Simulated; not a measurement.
# The cost of calculations on C2H7AlOS

C2H7AlOS has 12 atoms, and is taken here as neutral and with spin multiplicity 1. A run at the r²SCAN-D4/def2-SVP level (113 basis functions) finished in 3.9 s, on 2 threads of an Intel Xeon at 2.5 GHz (Skylake/Cascade Lake). Every run below took under ten seconds.

Neighbour distances include: C–S 1.80 Å, Al–O 1.84 Å, Al–C 1.98 to 2.02 Å, C–O 1.51 Å. Single points, run with an electronic-structure code. Each run used 2 threads of an Intel Xeon at 2.5 GHz (Skylake/Cascade Lake).
- r²SCAN-D4 (def2-SVP, 113 functions; no search from other starts): 3.9 s; energy −795.79537 hartree, HOMO–LUMO gap 5.63 eV
- HF (STO-3G, 40 functions): 0.55 s; energy −784.92127 hartree

No cost ratio is given, since the runs differ in settings.

The r²SCAN-D4/def2-SVP run was launched with `dft run input.yaml --threads 2 --pin off --max-ram 5220MiB --events-out events.jsonl --progress --plain --runs-dir runs`.

Each time is the wall time of a single run on a shared host, where other jobs can slow it. The times of the program are those of a development build of December 2026. Unless noted, its times include a search for a lower state from other starts. Results belong to these settings; their convergence is not shown here.
